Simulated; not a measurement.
# Timings for C3H9NO: revPBE0 and BHLYP

C3H9NO has 14 atoms, and is taken here with a charge of −1 and with spin multiplicity 2. A run at the BHLYP/pcseg-2 level (276 basis functions) finished in 15 s, on 4 threads of an Arm Neoverse V1. Every run below took under a minute.

Neighbour distances include: C–O 1.42 Å, C–N 1.45 Å, C–C 1.52 to 1.53 Å, O–H 0.96 Å. Single point with forces, run with an electronic-structure code. Settings: 6-31G* (88 functions); unrestricted. revPBE0-D3(BJ)-ATM took 3.9 s on 4 threads of an Arm Neoverse V1. Result: energy −249.47241 hartree.

Another geometry was used too. Neighbour distances include: C–O 1.64 Å, C–N 1.69 Å, C–C 1.42 to 1.53 Å, O–H 0.99 Å. The geometry need not be a minimum. Single point with forces, run with an electronic-structure code. Settings: pcseg-2 (276 functions); unrestricted. BHLYP took 15 s on 4 threads of an Arm Neoverse V1. Result: energy −249.44602 hartree.

The BHLYP/pcseg-2 run was launched with `dft run in.yaml --threads 4 --pin off --events-out ev --progress --plain --max-ram 10444MiB`.

Each time is the wall time of a single run on a host shared with other jobs, which makes it rough. The times of the program are those of a development build of December 2026. Unless noted, its times include a search for a lower state from other starts. The results hold for the settings shown, and need not be converged.
